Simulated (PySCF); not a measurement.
# C2H14Si4: results and run times by method

C2H14Si4 (SMILES C[SiH2][SiH2][SiH](C)[SiH3]) has 20 atoms, and is taken here as neutral and with spin multiplicity 1. A run at the PBE0/def2-SVP level (170 basis functions) finished in 12 s in PySCF, on 1 thread of an Arm Neoverse V1. Every run below took under a minute.

Neighbour distances: Si–Si 2.32 to 2.33 Å, Si–C 1.90 to 1.91 Å, Si–H 1.47 to 1.48 Å, C–H 1.09 Å. NMR calculation with field gradients and fields on a grid, run with PySCF 2.14.0 (with in-house routines). Settings: pcSseg-1 (200 functions); density fitting; continuum solvent, dichloromethane. mPW1PW91 took 44 s on 1 thread of an Arm Neoverse V1. Result: mean C shielding 194.2 ppm, mean H shielding 29.57 ppm, HOMO–LUMO gap 7.12 eV.

The geometry is the same as above. Single point, run with PySCF 2.14.0 (with in-house routines). Settings: def2-SVP (170 functions); density fitting; continuum solvent, dichloromethane. PBE0 took 12 s on 1 thread of an Arm Neoverse V1. Result: energy −1241.59409 hartree, HOMO–LUMO gap 7.11 eV, dipole 1.15 D.

Times are wall-clock times, each measured once on a shared host, where other jobs can slow it. Results belong to these settings; their convergence is not shown here.
